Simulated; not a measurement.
# What PBE and r²SCAN cost for C98

The system is a slab of composition C98. A run at the r²SCAN level (98 atoms, 2×2×1 k mesh) needed 99 s, on 8 threads of an Intel Xeon Platinum 8259CL (Cascade Lake).

Cell: 98 atoms, edges of 17.220, 17.220 and 18.000 Å, angles of 90°, 90° and 120°. Single points with forces, run with an electronic-structure code. Settings: a 2×2×1 k mesh; no spin polarisation. Hardware for each run: 8 threads of an Intel Xeon Platinum 8259CL (Cascade Lake).
- LDA (plane waves to 420 eV with PAW): 40 s; gap 1.22 eV
- PBE (plane waves to 420 eV with PAW): 43 s; gap 1.22 eV
- r²SCAN (plane waves to 500 eV with PAW): 99 s; gap 1.30 eV

No ratio to PBE is drawn for r²SCAN, since the runs differ in settings.

The r²SCAN run was launched with `dft run input.yaml --threads 8 --pin off --max-ram 24576MiB --backend cpu --events-out ev --progress --plain --runs-dir out`.

Times are wall-clock times, each measured once on a host shared with other jobs, which makes it rough. The times of the program are those of a development build of December 2026. Gaps lie between the cell's highest filled and lowest empty level on the k mesh. The results hold for the settings shown, and need not be converged.
